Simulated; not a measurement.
C5H10Ge: results and run times by method

C5H10Ge (SMILES C=C(C)C=[CH][GeH3]) has 16 atoms, and is taken here as neutral and with spin multiplicity 1. A run at the CCSD(T)/def2-SVP level (152 basis functions) needed 1.7 min, on 2 threads of an Intel Xeon at 2.5 GHz (Skylake/Cascade Lake). Every run below took under five minutes.

Neighbour distances: Ge–C 1.94 Å, C–C 1.35 to 1.51 Å, Ge–H 1.54 to 1.55 Å, C–H 1.09 to 1.10 Å. Single points, computed with an electronic-structure code. Each run used 2 threads of an Intel Xeon at 2.5 GHz (Skylake/Cascade Lake).

Method   Basis                       Energy (hartree)  Correlation energy (hartree)  HOMO–LUMO gap (eV)  Dipole (D)  Wall time  Notes
PBE0     def2-SVPD (218 functions)   −2272.60763       –                             5.68                0.95        23 s       also forces
MP2      def2-TZVPP (343 functions)  −2271.64361       −1.08693                      –                   –           44 s       14 frozen orbitals
CCSD(T)  def2-SVP (152 functions)    −2271.09106       −1.01062                      –                   –           1.7 min    14 frozen orbitals

No ratio to PBE0/def2-SVPD is drawn for MP2/def2-TZVPP or CCSD(T)/def2-SVP, since the runs differ in settings.

Another geometry was used too. Neighbour distances: Ge–C 1.94 Å, C–C 1.33 to 1.50 Å, Ge–H 1.49 to 1.50 Å, C–H 1.08 to 1.09 Å. Single point, computed with an electronic-structure code. Settings: def2-SVP (152 functions); no search from other starts. r²SCAN-D4 took 6.6 s on 2 threads of an Intel Xeon at 2.5 GHz (Skylake/Cascade Lake). Result: energy −2272.96824 hartree, HOMO–LUMO gap 4.16 eV.

The CCSD(T)/def2-SVP run was launched with:
    dft run input.yaml --threads 2 --pin off --max-ram 5220MiB --events-out events.jsonl --progress --plain --runs-dir runs

Times are wall-clock times, each measured once on a shared host, where other jobs can slow it. The program was a development build of December 2026, and later builds may differ in speed. Unless noted, its times include a search for a lower state from other starts. The results hold for the settings shown, and need not be converged.
